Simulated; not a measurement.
The cost of calculations on C2H10N2Zr

C2H10N2Zr (SMILES [CH3][Zr]([CH3])([NH2])[NH2]) has 15 atoms, and is taken here as neutral and with spin multiplicity 1. A run at the CCSD(T)/def2-SVP level (137 basis functions) took 48 s, on 4 threads of an Arm Neoverse N1. Every run below took under a minute.

Neighbour distances: Zr–N 2.03 Å, Zr–C 2.24 Å, N–H 1.01 Å, C–H 1.10 Å. Single points, computed with an electronic-structure code. Settings: core potential. Each run used 4 threads of an Arm Neoverse N1.

Method     Basis                       Energy (hartree)  Correlation energy (hartree)  HOMO–LUMO gap (eV)  Dipole (D)  Wall time  Notes
LDA        def2-TZVPP (320 functions)  −237.14230        –                             4.23                –           3.3 s
BLYP-D4    def2-TZVPP (320 functions)  −238.85612        –                             4.30                –           6.5 s
B97M-V     def2-TZVPP (320 functions)  −238.94563        –                             4.91                –           26 s
r²SCAN-D4  def2-TZVPP (320 functions)  −238.86371        –                             4.85                1.49        13 s       also forces
BHLYP-D4   def2-TZVPP (320 functions)  −238.74658        –                             8.53                –           9.0 s
HSE06-D4   def2-TZVPP (320 functions)  −238.69907        –                             5.81                –           9.0 s
PBE0-D4    def2-TZVPP (320 functions)  −238.71199        –                             6.59                –           8.5 s
B2PLYP     def2-TZVPP (320 functions)  −238.69527        –                             –                   –           17 s       4 frozen orbitals
MP2        def2-TZVPP (320 functions)  −238.29988        −1.15794                      –                   –           10 s       4 frozen orbitals
RPA@PBE    def2-TZVPP (320 functions)  −238.93757        −1.86411                      –                   –           21 s       4 frozen orbitals
CCSD(T)    def2-SVP (137 functions)    −237.88404        −0.98063                      –                   –           48 s       4 frozen orbitals

On like hardware and at like settings, B2PLYP/def2-TZVPP took about 5.1 times as long as LDA/def2-TZVPP, MP2/def2-TZVPP about 3.0 times and RPA@PBE/def2-TZVPP about 6.2 times. No ratio to LDA/def2-TZVPP is drawn for r²SCAN-D4/def2-TZVPP or CCSD(T)/def2-SVP, since the runs differ in settings.

The CCSD(T)/def2-SVP run was launched with:
    dft run in.yaml --threads 4 --pin off --events-out ev --progress --plain --max-ram 11315MiB

Times are wall-clock times, each measured once on a shared host, where other jobs can slow it. The times of the program are those of a development build of December 2026. Unless noted, its times include a search for a lower state from other starts. Results belong to these settings; their convergence is not shown here.
